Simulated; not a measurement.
What PBE and MP2 cost for Ge4O6Cl4

Ge4O6Cl4 has 14 atoms, and is taken here as neutral and with spin multiplicity 1. A run at the MP2/def2-SVP level (284 basis functions) took 30 s, on 4 threads of an Arm Neoverse V1, building on an earlier run. Every run below took under a minute.

Neighbour distances: Ge–Ge 3.00 Å, Ge–Cl 2.10 Å, Ge–O 1.78 Å. Single points, computed with an electronic-structure code. Settings: no search from other starts. Hardware for each run: 4 threads of an Arm Neoverse V1.

Method     Basis                     Energy (hartree)  Correlation energy (hartree)  HOMO–LUMO gap (eV)  Wall time  Notes
PBE-D4     def2-SVP (284 functions)  −10596.25158      –                             4.66                10 s       started from an earlier run
r²SCAN-D4  def2-SVP (284 functions)  −10598.36443      –                             5.40                24 s       started from an earlier run
HF         STO-3G (138 functions)    −10468.98928      –                             15.02               4.1 s
PBE0-D4    def2-SVP (284 functions)  −10596.59779      –                             7.50                28 s       started from an earlier run; also forces
MP2        def2-SVP (284 functions)  −10589.64756      −2.49350                      –                   30 s       62 frozen orbitals; started from an earlier run

No ratio to PBE-D4/def2-SVP is drawn for r²SCAN-D4/def2-SVP, PBE0-D4/def2-SVP or MP2/def2-SVP, because of different settings or a start from an earlier run.

The MP2/def2-SVP run was launched with:
    dft run in.yaml --threads 4 --pin off --events-out ev --progress --plain --max-ram 6963MiB

Times are wall-clock times, each measured once on a host shared with other jobs, which makes it rough. The times of the program are those of a development build of December 2026. The results hold for the settings shown, and need not be converged.
